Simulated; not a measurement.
# Timings for IrAl3: PBE and r²SCAN

The system is a crystal of composition IrAl3. A relaxation of cell and atoms at the r²SCAN level (8 atoms, 4×4×4 k mesh) finished in 22 s, on 1 thread of a virtual AMD Turin (Zen 5). Every run below took under a minute.

Starting cell: 8 atoms, space group Pm-3n, edges of 4.994 Å, angles of 90°, 15.57 Å³ per atom. Relaxations of cell and atoms, run with an electronic-structure code. Settings: a 4×4×4 k mesh; no spin polarisation.
- PBE (plane waves to 420 eV with PAW): 7.6 s on 1 thread of an Intel Xeon 6975P-C (Granite Rapids); relaxed volume 14.73 Å³/atom, no gap
- r²SCAN (plane waves to 500 eV with PAW): 22 s on 1 thread of a virtual AMD Turin (Zen 5); relaxed volume 14.40 Å³/atom, no gap

No cost ratio is given, since the runs differ in hardware and settings.

The r²SCAN run was launched with `dft run input.yaml --threads 1 --pin off --max-ram 3072MiB --backend cpu --events-out ev --progress --plain --runs-dir out`.

Each time is the wall time of a single run on a shared host, where other jobs can slow it. The program was a development build of December 2026, and later builds may differ in speed. Results belong to these settings; their convergence is not shown here.
